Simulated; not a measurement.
# Co3InN4: results and run times by method

The system is a crystal of composition Co3InN4. A run at the r²SCAN level (8 atoms, 10×10×4 k mesh) took 5.3 min, on 1 thread of an Arm Neoverse V2. Every run below took under ten minutes.

Cell: 8 atoms, space group P4/mmm, edges of 3.026, 3.026 and 8.413 Å, angles of 90°, 9.63 Å³ per atom. Single points with forces, stress and populations, run with an electronic-structure code. Settings: a 10×10×4 k mesh; spin-polarised. Each run used 1 thread of an Arm Neoverse V2.

| Method | Basis | Gap (eV) | Pressure (GPa) | Largest force (eV/Å) | Net moment (μB) | Wall time | Notes |
| --- | --- | --- | --- | --- | --- | --- | --- |
| PBE | PAW, 420 eV | none | 0.0 | 0.005 | 0.14 | 3.3 min | also bands on a path, DOS, Bader charges and fields on a grid |
| r²SCAN | PAW, 500 eV | none | 1.7 | 0.844 | 1.44 | 5.3 min |  |

No cost ratio is given, since the runs differ in settings.

The r²SCAN run was launched with `dft run input.yaml --threads 1 --pin off --max-ram 2560MiB --backend cpu --events-out ev --progress --plain --runs-dir out`.

Times are wall-clock times, each measured once on a shared host, where other jobs can slow it. The program was a development build of December 2026, and later builds may differ in speed. With spin, its times can include a search for a lower state. Some runs may not have reached the lowest state. Results belong to these settings; their convergence is not shown here.
